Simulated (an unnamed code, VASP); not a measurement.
The cost of calculations on CuO

The system is a crystal of composition CuO. A run at the HSE06 level (4 atoms, 5×5×3 k mesh) finished in 43 min in VASP, with 1 MPI rank on an Intel Xeon.

Cell: 4 atoms, space group Cc, edges of 2.906, 2.906 and 5.137 Å, angles of 97.7°, 97.7° and 72.3°, 10.19 Å³ per atom. Single points with forces and stress, computed with VASP 6.6.1. Settings: plane waves to 520 eV with PAW (Cu, O).

Method  k mesh  Gap (eV)  Pressure (GPa)  Largest force (eV/Å)  Wall time  Hardware                                             Notes
PBE     7×7×4   none      6.5             0.996                 49 s       1 MPI rank, Intel Xeon 6975P-C (Granite Rapids)      spin-polarised; also populations and fields on a grid
r²SCAN  7×7×4   none      −0.2            0.992                 3.0 min    1 MPI rank, AMD EPYC 7R13 (Zen 3)                    no spin polarisation
r²SCAN  7×7×4   none      −0.3            0.992                 24 min     1 × NVIDIA H100 + 1 MPI rank, AMD EPYC 7R13 (Zen 3)  spin-polarised; also populations and fields on a grid
HSE06   5×5×3   none      0.7             0.958                 43 min     1 MPI rank, Intel Xeon                               no spin polarisation; also fields on a grid

No ratio to PBE is drawn for r²SCAN (CPU), r²SCAN (GPU) or HSE06, since the runs differ in hardware and settings. The forces show that the atoms are well away from equilibrium. The times of r²SCAN (CPU), r²SCAN (GPU) and HSE06 include a first step with PBE, which took 35 s, 9.5 min and 14 s.

The cell is the same as above. Single points with forces and stress, computed with the unnamed code. Settings: spin-polarised.

Method  Basis        k mesh   Gap (eV)  Pressure (GPa)  Largest force (eV/Å)  Net moment (μB)  Notes
PBE     PAW, 420 eV  11×11×6  none      5.7             0.974                 0.00             also populations, fields on a grid and field gradients
r²SCAN  PAW, 500 eV  7×7×4    none      0.2             1.055                 1.91
HSE06   PAW, 420 eV  5×5×3    2.22      1.3             1.057                 2.00

No ratio to PBE is drawn for r²SCAN or HSE06, since the runs differ in hardware and settings. The forces show that the atoms are well away from equilibrium.

Each step of the HSE06 (VASP) run was launched with:
    mpirun -np 1 vasp_std > vasp.out

Times are wall-clock times, each measured once on a host shared with other jobs, which makes it rough. Other jobs may have used the GPU too. The unnamed code was a development build of December 2026. Gaps are read on the k mesh, which can miss the band edges. The 5×5×3 mesh is coarse, and a denser one would cost more. Some runs may not have reached the lowest state. Results belong to these settings; their convergence is not shown here.
